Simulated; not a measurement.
The cost of calculations on Ag6Sb

Ag6Sb has 7 atoms, and is taken here with a charge of +1 and with spin multiplicity 1. A run at the RPA@PBE/def2-TZVP level (290 basis functions) finished in 21 s, on 4 threads of an Intel Xeon 6975P-C (Granite Rapids), building on an earlier run. Every run below took under a minute.

Neighbour distances: Ag–Sb 2.71 to 2.80 Å, Ag–Ag 2.65 to 2.91 Å. Single points, computed with an electronic-structure code. Settings: def2-TZVP (290 functions); no search from other starts; core potential; started from an earlier run. Hardware for each run: 4 threads of an Intel Xeon 6975P-C (Granite Rapids).

Method     Energy (hartree)  Correlation energy (hartree)  HOMO–LUMO gap (eV)  Wall time  Notes
LDA        −1120.37153       –                             0.86                2.8 s
PBE-D4     −1122.32062       –                             0.88                6.5 s      also forces
r²SCAN-D4  −1122.62136       –                             1.01                9.5 s
HF         −1115.89457       –                             5.66                10 s
PBE0-D4    −1122.19823       –                             2.11                12 s
ωB97X-V    −1121.98413       –                             5.43                24 s
MP2        −1119.22544       −3.33087                      –                   17 s       4 frozen orbitals
RPA@PBE    −1119.99712       −4.26632                      –                   21 s       4 frozen orbitals

No ratio to PBE-D4 is drawn for the higher levels, since the runs differ in settings.

The RPA@PBE run was launched with:
    dft run in.yaml --threads 4 --pin off --events-out ev --progress --plain --max-ram 4787MiB

Each time is the wall time of a single run on a host shared with other jobs, which makes it rough. The times of the program are those of a development build of December 2026. The results hold for the settings shown, and need not be converged.
